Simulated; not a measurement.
# How long does r²SCAN take for C5H5BN2?

C5H5BN2 (SMILES Bc1c[nH]c(C#C)n1) has 13 atoms, and is taken here as neutral and with spin multiplicity 1. A run at the r²SCAN-D4/def2-SVP level (137 basis functions) finished in 2.5 s, on 2 threads of an Intel Xeon 6975P-C (Granite Rapids).

Neighbour distances include: C–N 1.30 to 1.38 Å, C–C 1.20 to 1.41 Å, B–C 1.53 Å, N–H 1.01 Å. Single points, computed with an electronic-structure code. Each run used 2 threads of an Intel Xeon 6975P-C (Granite Rapids).

| Method | Basis | Energy (hartree) | HOMO–LUMO gap (eV) | Wall time | Notes |
| --- | --- | --- | --- | --- | --- |
| r²SCAN-D4 | def2-SVP (137 functions) | −327.37061 | 3.94 | 2.5 s | no search from other starts |
| HF | STO-3G (45 functions) | −321.67144 | – | 0.24 s |  |

No cost ratio is given, since the runs differ in settings.

The r²SCAN-D4/def2-SVP run was launched with `dft run input.yaml --threads 2 --pin off --max-ram 5220MiB --events-out events.jsonl --progress --plain --runs-dir runs`.

Each time is the wall time of a single run on a host shared with other jobs, which makes it rough. The times of the program are those of a development build of December 2026. Unless noted, its times include a search for a lower state from other starts. The results hold for the settings shown, and need not be converged.
